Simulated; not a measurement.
# What HF and r²SCAN cost for CO2Zn

CO2Zn (SMILES [O]1[C+]2[O][Zn-]12) has 4 atoms, and is taken here as neutral and with spin multiplicity 1. A run at the r²SCAN-D4/def2-SVP level (73 basis functions) needed 1.9 s, on 1 thread of an Arm Neoverse V1.

Neighbour distances: Zn–O 2.21 Å, Zn–C 2.35 Å, C–O 1.18 Å. Single points, run with an electronic-structure code. Each run used 1 thread of an Arm Neoverse V1.
- r²SCAN-D4 (def2-SVP, 73 functions; no search from other starts): 1.9 s; energy −1967.41346 hartree, HOMO–LUMO gap 2.41 eV
- HF (STO-3G, 33 functions): 1.0 s; energy −1942.18909 hartree

No cost ratio is given, since the runs differ in settings.

The r²SCAN-D4/def2-SVP run was launched with `dft run input.yaml --threads 1 --pin off --max-ram 2610MiB --events-out events.jsonl --progress --plain --runs-dir runs`.

Each time is the wall time of a single run on a host shared with other jobs, which makes it rough. The program was a development build of December 2026, and later builds may differ in speed. Unless noted, its times include a search for a lower state from other starts. The results hold for the settings shown, and need not be converged.
